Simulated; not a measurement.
# How long does ωB97 take for C4H7NO?

C4H7NO has 13 atoms, and is taken here with a charge of +1 and with spin multiplicity 2. A run at the ωB97/pcseg-2 level (278 basis functions) took 40 s, on 4 threads of an Arm Neoverse V1. Every run below took under a minute.

Neighbour distances: C–O 1.35 to 1.50 Å, C–N 1.28 to 1.48 Å, C–C 1.50 to 1.86 Å, C–H 1.09 Å. Single points with forces, run with an electronic-structure code. Each run used 4 threads of an Arm Neoverse V1.

| Method | Basis | Energy (hartree) | Wall time | Notes |
| --- | --- | --- | --- | --- |
| BLYP-D3(BJ) | def2-TZVP (228 functions) | −286.23815 | 35 s | unrestricted |
| ωB97 | pcseg-2 (278 functions) | −286.25851 | 40 s | restricted open-shell |

No cost ratio is given, since the runs differ in settings.

The ωB97/pcseg-2 run was launched with `dft run in.yaml --threads 4 --pin off --events-out ev --progress --plain --max-ram 10444MiB`.

Each time is the wall time of a single run on a host shared with other jobs, which makes it rough. The program was a development build of December 2026, and later builds may differ in speed. Unless noted, its times include a search for a lower state from other starts. Results belong to these settings; their convergence is not shown here.
